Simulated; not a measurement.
# Timings for C2H8NaOSi: r²SCAN, CCSD(T) and more

C2H8NaOSi has 13 atoms, and is taken here with a charge of +1 and with spin multiplicity 1. A run at the CCSD(T)/def2-SVP level (115 basis functions) needed 16 s, on 2 threads of an Arm Neoverse V1.

Neighbour distances include: Na–Si 3.33 Å, Si–O 1.75 Å, Si–C 1.86 to 1.89 Å, Na–O 2.18 Å. Single points, computed with an electronic-structure code. Each one ran with 2 threads of an Arm Neoverse V1.
- PBE0 (def2-SVPD, 169 functions; also forces): 6.9 s; energy −607.27883 hartree, HOMO–LUMO gap 7.34 eV
- MP2 (def2-TZVPP, 279 functions; 9 frozen orbitals): 8.4 s; energy −606.93877 hartree, correlation energy −0.89111 hartree
- CCSD(T) (def2-SVP, 115 functions; 9 frozen orbitals): 16 s; energy −606.35630 hartree, correlation energy −0.65150 hartree

No ratio to PBE0/def2-SVPD is drawn for MP2/def2-TZVPP or CCSD(T)/def2-SVP, since the runs differ in settings.

Another geometry was used too. Neighbour distances include: Na–Si 3.14 Å, Si–O 1.69 Å, Si–C 1.89 to 1.90 Å, Na–O 2.08 Å. Single point, run with an electronic-structure code. Settings: def2-SVP (115 functions); no search from other starts. r²SCAN-D4 took 3.3 s on 2 threads of an Arm Neoverse V1. Result: energy −607.52403 hartree.

The CCSD(T)/def2-SVP run was launched with `dft run input.yaml --threads 2 --pin off --max-ram 4350MiB --events-out events.jsonl --progress --plain --runs-dir runs`.

Times are wall-clock times, each measured once on a shared host, where other jobs can slow it. The program was a development build of December 2026, and later builds may differ in speed. Unless noted, its times include a search for a lower state from other starts. The results hold for the settings shown, and need not be converged.
